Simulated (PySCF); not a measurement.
# C9H10O at 2 levels of theory: results, times and hardware

C9H10O (SMILES C#CC1(C=C)C(=O)CC1C) has 20 atoms, and is taken here as neutral and with spin multiplicity 1. An NMR calculation at the B3LYP/pcSseg-1 level (220 basis functions) finished in 36 s in PySCF, on 1 thread of an Intel Xeon Platinum 8581C (Emerald Rapids). Every run below took under a minute.

Neighbour distances: C–O 1.19 Å, C–C 1.20 to 1.56 Å, C–H 1.05 to 1.09 Å. NMR calculations, computed with PySCF 2.14.0 (with in-house routines). Settings: pcSseg-1 (220 functions); density fitting. Hardware for each run: 1 thread of an Intel Xeon Platinum 8581C (Emerald Rapids).
- B3LYP (continuum solvent, dichloromethane): 36 s; mean C shielding 89.6 ppm, mean H shielding 28.43 ppm, HOMO–LUMO gap 5.74 eV
- PBE0: 34 s; mean C shielding 96.0 ppm, mean H shielding 28.42 ppm, HOMO–LUMO gap 6.15 eV

No cost ratio is given, since the runs differ in settings.

Each time is the wall time of a single run on a host shared with other jobs, which makes it rough. The results hold for the settings shown, and need not be converged.
